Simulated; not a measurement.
# C3H4AlClO3 at 11 levels of theory: results, times and hardware

C3H4AlClO3 (SMILES [OH][Al-]1([Cl])[O]C=CC=[O+]1) has 12 atoms, and is taken here as neutral and with spin multiplicity 1. A run at the CCSD(T)/def2-SVP level (140 basis functions) finished in 31 s, on 8 threads of an AMD EPYC. Every run below took under a minute.

Neighbour distances include: Al–Cl 2.11 Å, Al–O 1.69 to 1.82 Å, C–O 1.27 Å, C–C 1.39 Å. Single points, computed with an electronic-structure code. Each run used 8 threads of an AMD EPYC.

| Method | Basis | Energy (hartree) | Correlation energy (hartree) | HOMO–LUMO gap (eV) | Dipole (D) | Wall time | Notes |
| --- | --- | --- | --- | --- | --- | --- | --- |
| LDA | def2-TZVPP (326 functions) | −1040.22052 | – | 3.28 | – | 3.2 s |  |
| revPBE-D4 | def2-TZVPP (326 functions) | −1045.20147 | – | 3.38 | – | 4.8 s |  |
| B97M-V | def2-TZVPP (326 functions) | −1045.18155 | – | 3.84 | – | 17 s |  |
| r²SCAN-D4 | def2-TZVPP (326 functions) | −1045.19584 | – | 3.74 | 4.33 | 12 s | also forces |
| BHLYP-D4 | def2-TZVPP (326 functions) | −1045.25917 | – | 7.46 | – | 9.6 s |  |
| HSE06-D4 | def2-TZVPP (326 functions) | −1044.75189 | – | 4.63 | – | 11 s |  |
| PBE0-D4 | def2-TZVPP (326 functions) | −1044.78240 | – | 5.41 | – | 8.5 s |  |
| PBE-QIDH | def2-TZVPP (326 functions) | −1044.55252 | – | – | – | 19 s | 16 frozen orbitals |
| MP2 | def2-TZVPP (326 functions) | −1043.76112 | −1.41931 | – | – | 13 s | 16 frozen orbitals |
| RPA@PBE | def2-TZVPP (326 functions) | −1044.46727 | −2.22248 | – | – | 20 s | 16 frozen orbitals |
| CCSD(T) | def2-SVP (140 functions) | −1042.87850 | −1.18991 | – | – | 31 s | 16 frozen orbitals |

At the same numerical settings on the same kind of machine, PBE-QIDH/def2-TZVPP took about 5.9 times as long as LDA/def2-TZVPP, MP2/def2-TZVPP about 3.9 times and RPA@PBE/def2-TZVPP about 6.2 times. No ratio to LDA/def2-TZVPP is drawn for r²SCAN-D4/def2-TZVPP or CCSD(T)/def2-SVP, since the runs differ in settings.

The CCSD(T)/def2-SVP run was launched with `dft run in.yaml --threads 8 --pin off --events-out ev --progress --plain --max-ram 20889MiB`.

Each time is the wall time of a single run on a shared host, where other jobs can slow it. The times of the program are those of a development build of December 2026. Unless noted, its times include a search for a lower state from other starts. The results hold for the settings shown, and need not be converged.
